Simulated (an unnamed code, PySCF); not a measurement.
# The cost of calculations on C4H4O2

C4H4O2 (SMILES Oc1ccoc1) has 10 atoms, and is taken here as neutral and with spin multiplicity 1. A run at the CCSD(T)/def2-SVP level (104 basis functions) needed 13 s in the unnamed code, on 2 threads of an Intel Xeon at 2.7 GHz.

Neighbour distances: C–O 1.35 to 1.37 Å, C–C 1.37 to 1.44 Å, O–H 0.96 Å, C–H 1.09 Å. Single points, computed with the unnamed code. Hardware for each run: 2 threads of an Intel Xeon at 2.7 GHz.

| Method | Basis | Energy (hartree) | Correlation energy (hartree) | Wall time | Notes |
| --- | --- | --- | --- | --- | --- |
| MP2 | def2-TZVPP (242 functions) | −304.69850 | −1.09972 | 9.3 s | 6 frozen orbitals |
| CCSD(T) | def2-SVP (104 functions) | −304.19266 | −0.94808 | 13 s | 6 frozen orbitals |

No ratio is drawn from the two times, since the runs differ in settings.

Another geometry was used too. Neighbour distances: C–O 1.34 to 1.36 Å, C–C 1.36 to 1.42 Å, O–H 0.96 Å, C–H 1.07 Å. NMR calculation, run with PySCF 2.14.0 (with in-house routines). Settings: pcSseg-1 (122 functions); density fitting; PBE0. Result: mean C shielding 52.1 ppm, mean H shielding 25.60 ppm, HOMO–LUMO gap 6.73 eV.

Neighbour distances: C–O 1.34 to 1.36 Å, C–C 1.36 to 1.42 Å, O–H 0.96 Å, C–H 1.07 Å. Single point, run with the unnamed code. Settings: def2-SVP (104 functions); no search from other starts. r²SCAN-D4 took 2.2 s on 2 threads of an Intel Xeon at 2.7 GHz. Result: energy −304.84780 hartree.

The CCSD(T)/def2-SVP run was launched with `dft run input.yaml --threads 2 --pin off --max-ram 4350MiB --events-out events.jsonl --progress --plain --runs-dir runs`.

Each time is the wall time of a single run on a shared host, where other jobs can slow it. The unnamed code was a development build of December 2026, and later builds may differ in speed. Unless noted, its times include a search for a lower state from other starts. The results hold for the settings shown, and need not be converged.
